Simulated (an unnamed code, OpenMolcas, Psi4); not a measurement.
# SnNH4F: results and run times by method

SnNH4F has 7 atoms, and is taken here with a charge of +1 and with spin multiplicity 2. A run at the CCSD(T)/def2-SVP level (74 basis functions) took 50 s in the unnamed code, on 1 thread of an Intel Xeon Platinum 8488C (Sapphire Rapids). Every run below took under ten minutes.

Neighbour distances: Sn–F 1.93 Å, Sn–N 1.99 Å, Sn–H 1.70 Å, N–H 1.01 Å. Single points, run with the unnamed code. Settings: def2-SVP (74 functions); unrestricted; core potential. Hardware for each run: 1 thread of an Intel Xeon Platinum 8488C (Sapphire Rapids).

| Method | Energy (hartree) | Correlation energy (hartree) | Wall time | Notes |
| --- | --- | --- | --- | --- |
| PBE | −370.64893 | – | 17 s |  |
| SVWN5 | −369.36756 | – | 8.7 s |  |
| r²SCAN | −370.82601 | – | 17 s |  |
| HF | −369.12915 | – | 5.7 s |  |
| HSE06 | −370.65265 | – | 11 s |  |
| PBE0 | −370.66123 | – | 11 s |  |
| ωB97M-V | −370.70565 | – | 59 s |  |
| PBE-QIDH | −370.33040 | – | 18 s | 6 frozen orbitals |
| MP2 | −369.56401 | −0.43486 | 4.2 s | 6 frozen orbitals |
| RPA@PBE0 | −369.75729 | −0.65748 | 19 s | 6 frozen orbitals |
| CCSD(T) | −369.60727 | −0.47812 | 50 s | 6 frozen orbitals |

No ratio to PBE is drawn for the higher levels, because of different settings or searches for a lower state. MP2 gives 91 % of the correlation energy of CCSD(T).

The geometry is the same as above. Single points, computed with Psi4 1.11. Settings: def2-SVP (74 functions); unrestricted; core potential.

| Method | Energy (hartree) | Correlation energy (hartree) | Notes |
| --- | --- | --- | --- |
| BLYP | −370.73397 | – | also forces |
| r²SCAN | −370.82614 | – |  |
| HF | −369.01860 | – | also forces |
| B3LYP | −370.88951 | – |  |
| B2PLYP | −370.40905 | – | 6 frozen orbitals; density fitting for correlation |
| MP2 | −369.48592 | −0.46732 | 6 frozen orbitals |
| MP3 | −369.49453 | −0.47593 | 6 frozen orbitals |
| CCSD | −369.51551 | −0.49691 | 6 frozen orbitals |

MP2 gives 94 % of the correlation energy of CCSD. The T1 diagnostic reaches 0.060, so coupled cluster is less dependable here than usual.

The geometry is the same as above. Single points, computed with OpenMolcas 26.06. Settings: def2-SVP (74 functions); core potential. Each one ran with 1 thread of an Arm Neoverse V2.

| Method | Energy (hartree) | Notes |
| --- | --- | --- |
| PBE | −370.64893 | unrestricted |
| r²SCAN | −370.82596 | unrestricted |
| HF | −369.12915 | unrestricted |
| B3LYP | −370.88952 | unrestricted |
| CCSD(T) | −369.60724 | 6 frozen orbitals; restricted open-shell |

The CCSD(T) (unnamed code) run was launched with `dft run input.yaml --threads 1 --pin off --max-ram 3480MiB --events-out events.jsonl --progress --plain --runs-dir runs`.

Each time is the wall time of a single run on a host shared with other jobs, which makes it rough. The unnamed code was a development build of December 2026, and later builds may differ in speed. Unless noted, its times include a search for a lower state from other starts. The results hold for the settings shown, and need not be converged.
